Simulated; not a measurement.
# How long does r²SCAN take for Si2H2O2Cl?

Si2H2O2Cl (SMILES [O][SiH](Cl)[SiH]=O) has 7 atoms, and is taken here as neutral and with spin multiplicity 2. A run at the r²SCAN-D4/def2-SVP level (92 basis functions) needed 3.9 s, on 2 threads of an Arm Neoverse V2. Every run below took under ten seconds.

Neighbour distances: Si–Cl 2.07 Å, Si–Si 2.41 Å, Si–O 1.50 to 1.52 Å, Si–H 1.45 to 1.46 Å. Single points, computed with an electronic-structure code. Settings: unrestricted. Each run used 2 threads of an Arm Neoverse V2.

| Method | Basis | Energy (hartree) | Wall time | Notes |
| --- | --- | --- | --- | --- |
| r²SCAN-D4 | def2-SVP (92 functions) | −1190.23799 | 3.9 s | no search from other starts |
| HF | STO-3G (39 functions) | −1174.58145 | 2.0 s |  |

No ratio is drawn from the two times, since the runs differ in settings. ⟨S²⟩ of the unrestricted determinant reaches 1.32, against 0.75 for a pure spin state.

The r²SCAN-D4/def2-SVP run was launched with `dft run input.yaml --threads 2 --pin off --max-ram 4350MiB --events-out events.jsonl --progress --plain --runs-dir runs`.

Times are wall-clock times, each measured once on a host shared with other jobs, which makes it rough. The program was a development build of December 2026, and later builds may differ in speed. Unless noted, its times include a search for a lower state from other starts. The results hold for the settings shown, and need not be converged.
